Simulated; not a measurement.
# The cost of calculations on B2SiNH3

B2SiNH3 has 7 atoms, and is taken here as neutral and with spin multiplicity 1. A run at the CCSD(T)/def2-TZVPP level (177 basis functions) took 33 s, on 2 threads of an Arm Neoverse V1. Every run below took under a minute.

Neighbour distances include: Si–N 1.69 Å, B–Si 1.78 to 2.01 Å, B–B 1.53 Å, N–H 1.01 Å. Single points, computed with an electronic-structure code. Settings: def2-TZVPP (177 functions). Each run used 2 threads of an Arm Neoverse V1.

| Method | Energy (hartree) | Correlation energy (hartree) | HOMO–LUMO gap (eV) | Wall time | Notes |
| --- | --- | --- | --- | --- | --- |
| PBE-D4 | −395.40100 | – | – | 1.9 s |  |
| r²SCAN-D4 | −395.59972 | – | – | 4.1 s |  |
| B3LYP-D4 | −395.72263 | – | – | 2.8 s |  |
| PBE0-D4 | −395.43370 | – | 4.23 | 3.4 s |  |
| ωB97M-V | −395.61922 | – | – | 9.5 s |  |
| CCSD(T) | −394.99506 | −0.58092 | – | 33 s | 8 frozen orbitals |

With matching settings and hardware, r²SCAN-D4 took about 2.2 times as long as PBE-D4, ωB97M-V about 5.0 times and CCSD(T) about 17 times.

The CCSD(T) run was launched with `dft run in.yaml --threads 2 --pin off --events-out ev --progress --plain --max-ram 4352MiB`.

Each time is the wall time of a single run on a host shared with other jobs, which makes it rough. The program was a development build of December 2026, and later builds may differ in speed. Unless noted, its times include a search for a lower state from other starts. Results belong to these settings; their convergence is not shown here.
